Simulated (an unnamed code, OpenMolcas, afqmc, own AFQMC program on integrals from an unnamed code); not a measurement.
# What PBE and CCSDTQ cost for SiH3

SiH3 has 4 atoms, and is taken here with a charge of −1 and with spin multiplicity 1. A run at the CCSDTQ/aug-cc-pVDZ level (54 basis functions) finished in 11 s in the unnamed code, on one NVIDIA H100 GPU and 2 threads of an AMD EPYC 7R13 (Zen 3).

Neighbour distances: Si–H 1.55 Å. The geometry need not be a minimum. Single points, run with the unnamed code. Settings: aug-cc-pVDZ (54 functions).

| Method | Energy (hartree) | Correlation energy (hartree) | HOMO–LUMO gap (eV) | Wall time | Hardware | Notes |
| --- | --- | --- | --- | --- | --- | --- |
| PBE | −291.11551 | – | 2.18 | 0.45 s | 1 thread, AMD EPYC 7R13 (Zen 3) |  |
| revPBE | −291.21546 | – | – | 0.43 s | 1 thread, AMD EPYC 7R13 (Zen 3) |  |
| r²SCAN | −291.24103 | – | – | 1.0 s | 1 thread, AMD EPYC 7R13 (Zen 3) | also forces |
| HF | −290.63321 | – | – | 0.22 s | 1 thread, AMD EPYC 7R13 (Zen 3) | unrestricted |
| B3LYP | −291.30123 | – | – | 0.49 s | 1 thread, AMD EPYC 7R13 (Zen 3) |  |
| PBE0 | −291.14579 | – | 3.37 | 0.67 s | 1 thread, AMD EPYC 7R13 (Zen 3) | also forces |
| ωB97M-V | −291.23708 | – | 5.71 | 2.0 s | 1 thread, AMD EPYC 7R13 (Zen 3) | also forces |
| B2PLYP | −291.13785 | – | – | 0.78 s | 1 thread, AMD EPYC 7R13 (Zen 3) | 5 frozen orbitals |
| RPA@PBE | −290.89298 | −0.27229 | – | 0.70 s | 1 thread, AMD EPYC 7R13 (Zen 3) | 5 frozen orbitals |
| MRCISD+Q(2,2) | −290.80073 | – | – | 6.0 s | 1 × NVIDIA H100 + 2 threads, AMD EPYC 7R13 (Zen 3) | frozen core |
| CCSD(T) | −290.79988 | −0.16667 | – | 1.2 s | 1 thread, AMD EPYC 7R13 (Zen 3) | 5 frozen orbitals; also forces |
| BCCD(T) | −290.79990 | −0.16669 | – | 0.80 s | 1 thread, AMD EPYC 7R13 (Zen 3) | 5 frozen orbitals |
| CCSDT(Q) | −290.80101 | −0.16780 | – | 7.5 s | 1 thread, AMD EPYC 7R13 (Zen 3) | 5 frozen orbitals |
| CCSDTQ | −290.80103 | −0.16782 | – | 11 s | 1 × NVIDIA H100 + 2 threads, AMD EPYC 7R13 (Zen 3) | 5 frozen orbitals |

On like hardware and at like settings, ωB97M-V took about 2.0 times as long as r²SCAN, and CCSD(T) about 1.2 times. No ratio to r²SCAN is drawn for the other higher levels, because of different hardware or settings or a very short run. The highest filled level lies above zero in at least one run, where the extra charge is then held only by the finite basis. CCSDTQ lies 1.15 millihartree below CCSD(T).

Neighbour distances: Si–H 1.55 Å. Single points, computed with the unnamed code.

| Method | Basis | Energy (hartree) | Correlation energy (hartree) | HOMO–LUMO gap (eV) | Wall time | Hardware | Notes |
| --- | --- | --- | --- | --- | --- | --- | --- |
| PBE | cc-pVTZ (76 functions) | −291.12216 | – | 4.56 | 2.1 s | 1 thread, Arm Neoverse V2 |  |
| MP2 | cc-pVTZ (76 functions) | −290.79228 | −0.15104 | – | 0.90 s | 1 thread, Arm Neoverse V2 | 5 frozen orbitals |
| full CI | 6-31G (19 functions) | −290.65470 | – | – | 4.5 s | 1 thread, Intel Xeon Platinum 8488C (Sapphire Rapids) | 5 frozen orbitals |

No ratio to PBE/cc-pVTZ is drawn for MP2/cc-pVTZ or full CI/6-31G, because of different hardware or settings or a very short run. The highest filled level lies above zero in at least one run, where the extra charge is then held only by the finite basis.

Neighbour distances: Si–H 1.55 Å. Single point, computed with afqmc (an in-house AFQMC program). Settings: aug-cc-pVDZ (54 functions); 8 correlated electrons; integrals made beforehand. AFQMC/HF (phaseless, with the HF trial state; statistical error 1.38 millihartree) result: energy −290.80248 hartree.

Neighbour distances: Si–H 1.55 Å. Single points, run with OpenMolcas 26.06. Settings: STO-3G (12 functions). Each one ran with 1 thread of an Arm Neoverse V1.

| Method | Energy (hartree) | Correlation energy (hartree) | HOMO–LUMO gap (eV) | Notes |
| --- | --- | --- | --- | --- |
| PBE | −287.54264 | – | 8.63 |  |
| r²SCAN | −287.68961 | – | 9.27 |  |
| HF | −287.09809 | – | 19.15 |  |
| B3LYP | −287.72831 | – | 10.71 |  |
| B2PLYP | −287.55042 | – | – | 5 frozen orbitals |
| MP2 | −287.13637 | −0.03829 | – | 5 frozen orbitals |
| CISD | −287.15330 | −0.05521 | – | 5 frozen orbitals |
| CCSD(T) | −287.15500 | −0.05691 | – | 5 frozen orbitals |

The highest filled level lies above zero in at least one run, where the extra charge is then held only by the finite basis. MP2 gives 67 % of the correlation energy of CCSD(T).

The CCSDTQ/aug-cc-pVDZ run was launched with `dft run in.yaml --threads 2 --pin off --events-out ev --progress --plain --max-ram 16896MiB --backend cuda --devices 0, --max-vram 18GiB`.

Each time is the wall time of a single run on a host shared with other jobs, which makes it rough. Other jobs may have used the GPU too. The times of the unnamed code are those of a development build of December 2026. Unless noted, its times include a search for a lower state from other starts. The results hold for the settings shown, and need not be converged.
